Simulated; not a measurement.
# Timings for CaCu4P2: PBE and r²SCAN

The system is a crystal of composition CaCu4P2. A run at the r²SCAN level (14 atoms, 5×5×9 k mesh) needed 2.4 min, on 1 thread of an Arm Neoverse V1. Every run below took under five minutes.

Cell: 14 atoms, space group P4_2/mnm, edges of 7.249, 7.249 and 3.777 Å, angles of 90°, 14.18 Å³ per atom. Single points with forces and stress, computed with an electronic-structure code. Settings: no spin polarisation. Hardware for each run: 1 thread of an Arm Neoverse V1.

| Method | Basis | k mesh | Gap (eV) | Pressure (GPa) | Largest force (eV/Å) | Wall time | Notes |
| --- | --- | --- | --- | --- | --- | --- | --- |
| PBE | PAW, 420 eV | 4×4×4 | none | 2.6 | 0.051 | 34 s |  |
| r²SCAN | PAW, 500 eV | 5×5×9 | none | 0.0 | 0.027 | 2.4 min | also populations and field gradients |

No cost ratio is given, since the runs differ in settings.

The r²SCAN run was launched with `dft run input.yaml --threads 1 --pin off --max-ram 2560MiB --backend cpu --events-out ev --progress --plain --runs-dir out`.

Times are wall-clock times, each measured once on a shared host, where other jobs can slow it. The program was a development build of December 2026, and later builds may differ in speed. Results belong to these settings; their convergence is not shown here.
